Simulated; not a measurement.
Timings for ZnSi2H4Te: LDA, CCSD(T) and more

ZnSi2H4Te (SMILES [ZnH][SiH]1[SiH2][Te]1) has 8 atoms, and is taken here as neutral and with spin multiplicity 1. A run at the CCSD(T)/def2-TZVPP level (254 basis functions) finished in 2.5 min, on 4 threads of an AMD EPYC 9R14 (Zen 4). Every run below took under five minutes.

Neighbour distances include: Si–Te 2.49 to 2.56 Å, Zn–Si 2.35 Å, Si–Si 2.28 Å, Zn–H 1.55 Å. Single points, run with an electronic-structure code. Settings: core potential. Each run used 4 threads of an AMD EPYC 9R14 (Zen 4).

Method        Basis                       Energy (hartree)  Correlation energy (hartree)  HOMO–LUMO gap (eV)  Dipole (D)  Wall time  Notes
LDA           def2-TZVPP (254 functions)  −2623.23585       –                             2.96                –           1.2 s
revPBE-D4     def2-TZVPP (254 functions)  −2628.68395       –                             3.07                –           1.6 s
B97M-V        def2-TZVPP (254 functions)  −2628.34186       –                             3.33                –           7.0 s
r²SCAN-D4     def2-TZVPP (254 functions)  −2628.89430       –                             3.43                1.48        3.8 s      also forces
CAM-B3LYP-D4  def2-TZVPP (254 functions)  −2628.96757       –                             6.62                –           3.9 s
HSE06-D4      def2-TZVPP (254 functions)  −2628.36404       –                             3.91                –           3.7 s
PBE0-D4       def2-TZVPP (254 functions)  −2628.38100       –                             4.65                –           3.3 s
PBE-QIDH      def2-TZVPP (254 functions)  −2627.78722       –                             –                   –           6.0 s      23 frozen orbitals
MP2           def2-QZVPP (442 functions)  −2626.52068       −1.43062                      –                   –           15 s       23 frozen orbitals
RPA@PBE       def2-TZVPP (254 functions)  −2626.63838       −1.69191                      –                   –           4.9 s      23 frozen orbitals
CCSD(T)       def2-TZVPP (254 functions)  −2626.24549       −1.21517                      –                   –           2.5 min    23 frozen orbitals

At the same numerical settings on the same kind of machine, PBE-QIDH/def2-TZVPP took about 5.0 times as long as LDA/def2-TZVPP, RPA@PBE/def2-TZVPP about 4.1 times and CCSD(T)/def2-TZVPP about 120 times. No ratio to LDA/def2-TZVPP is drawn for r²SCAN-D4/def2-TZVPP or MP2/def2-QZVPP, since the runs differ in settings.

The CCSD(T)/def2-TZVPP run was launched with:
    dft run in.yaml --threads 4 --pin off --events-out ev --progress --plain --max-ram 10444MiB

Times are wall-clock times, each measured once on a shared host, where other jobs can slow it. The times of the program are those of a development build of December 2026. Unless noted, its times include a search for a lower state from other starts. Results belong to these settings; their convergence is not shown here.
